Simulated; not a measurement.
# The cost of calculations on Cu3Cl4

Cu3Cl4 has 7 atoms, and is taken here as neutral and with spin multiplicity 2. A run at the RPA@PBE/def2-TZVP level (283 basis functions) finished in 33 s, on 4 threads of an Arm Neoverse V1, building on an earlier run. Every run below took under five minutes.

Neighbour distances: Cu–Cu 2.49 to 2.54 Å, Cu–Cl 2.19 to 2.34 Å. Single points, computed with an electronic-structure code. Settings: unrestricted; no search from other starts. Each one ran with 4 threads of an Arm Neoverse V1.

| Method | Basis | Energy (hartree) | Correlation energy (hartree) | Dipole (D) | Wall time | Notes |
| --- | --- | --- | --- | --- | --- | --- |
| LDA | def2-TZVP (283 functions) | −6748.54058 | – | – | 8.5 s | started from an earlier run |
| PBE-D4 | def2-TZVP (283 functions) | −6761.26336 | – | 0.44 | 19 s | started from an earlier run; also forces |
| r²SCAN-D4 | def2-TZVP (283 functions) | −6762.58650 | – | – | 46 s | started from an earlier run |
| HF | STO-3G (90 functions) | −6680.03897 | – | – | 19 s |  |
| PBE0-D4 | def2-TZVP (283 functions) | −6761.37996 | – | – | 39 s | started from an earlier run |
| B2PLYP | def2-TZVP (283 functions) | −6761.24850 | – | – | 84 s | 47 frozen orbitals; started from an earlier run |
| MP2 | def2-TZVP (283 functions) | −6757.10801 | −1.97690 | – | 51 s | 47 frozen orbitals; started from an earlier run |
| RPA@PBE | def2-TZVP (283 functions) | −6757.73976 | −2.88749 | – | 33 s | 47 frozen orbitals; started from an earlier run |

No ratio to PBE-D4/def2-TZVP is drawn for the higher levels, since the runs differ in settings. ⟨S²⟩ of the unrestricted determinant reaches 4.66, against 0.75 for a pure spin state.

The RPA@PBE/def2-TZVP run was launched with `dft run in.yaml --threads 4 --pin off --events-out ev --progress --plain --max-ram 4787MiB`.

Each time is the wall time of a single run on a shared host, where other jobs can slow it. The program was a development build of December 2026, and later builds may differ in speed. Results belong to these settings; their convergence is not shown here.
